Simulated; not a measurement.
# Si6H14O19 at 3 levels of theory: results, times and hardware

Si6H14O19 has 39 atoms, and is taken here with a charge of +1 and with spin multiplicity 2. A run at the B2PLYP/def2-TZVP level (895 basis functions) finished in 23 s, on one NVIDIA H100 GPU and 4 threads of an AMD EPYC 7R13 (Zen 3), building on an earlier run. Every run below took under a minute.

Neighbour distances: Si–O 1.63 to 1.69 Å, O–H 0.97 to 0.99 Å. Single points, computed with an electronic-structure code. Settings: def2-TZVP (895 functions); unrestricted; no search from other starts; density fitting. Hardware for each run: one NVIDIA H100 GPU and 4 threads of an AMD EPYC 7R13 (Zen 3).
- PBE-D4 (started from an earlier run): 8.5 s; energy −3174.04384 hartree
- PBE0-D4: 21 s; energy −3174.14835 hartree
- B2PLYP (49 frozen orbitals; started from an earlier run): 23 s; energy −3174.72230 hartree

No ratio to PBE-D4 is drawn for PBE0-D4 or B2PLYP, because of different settings or a start from an earlier run. A busy host probably lengthened the runs of PBE-D4, PBE0-D4 and B2PLYP.

The B2PLYP run was launched with `dft run in.yaml --threads 4 --pin off --events-out ev --progress --plain --max-ram 46080MiB --backend cuda --devices 0, --max-vram 37GiB`.

Times are wall-clock times, each measured once on a shared host, where other jobs can slow it. Other jobs may have used the GPU too. The program was a development build of December 2026, and later builds may differ in speed. Results belong to these settings; their convergence is not shown here.
